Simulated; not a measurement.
C2H7BO2 at 2 levels of theory: results, times and hardware

C2H7BO2 (SMILES COB(C)O) has 12 atoms, and is taken here as neutral and with spin multiplicity 3, which need not be its ground state. A run at the B3LYP/6-31G* level (89 basis functions) took 43 s, on 1 thread of an Arm Neoverse V1.

Neighbour distances include: C–O 1.41 Å, B–O 1.36 to 1.37 Å, B–C 1.57 Å, O–H 0.96 Å. Single points, run with an electronic-structure code. Settings: unrestricted. Each one ran with 1 thread of an Arm Neoverse V1.

Method  Basis                  Energy (hartree)  Wall time
HF      3-21G (59 functions)   −252.63577        4.2 s
B3LYP   6-31G* (89 functions)  −255.54270        43 s

No cost ratio is given, since the runs differ in settings.

The B3LYP/6-31G* run was launched with:
    dft run input.yaml --threads 1 --pin off --max-ram 2610MiB --events-out events.jsonl --progress --plain --runs-dir runs

Each time is the wall time of a single run on a shared host, where other jobs can slow it. The times of the program are those of a development build of December 2026. Unless noted, its times include a search for a lower state from other starts. The results hold for the settings shown, and need not be converged.
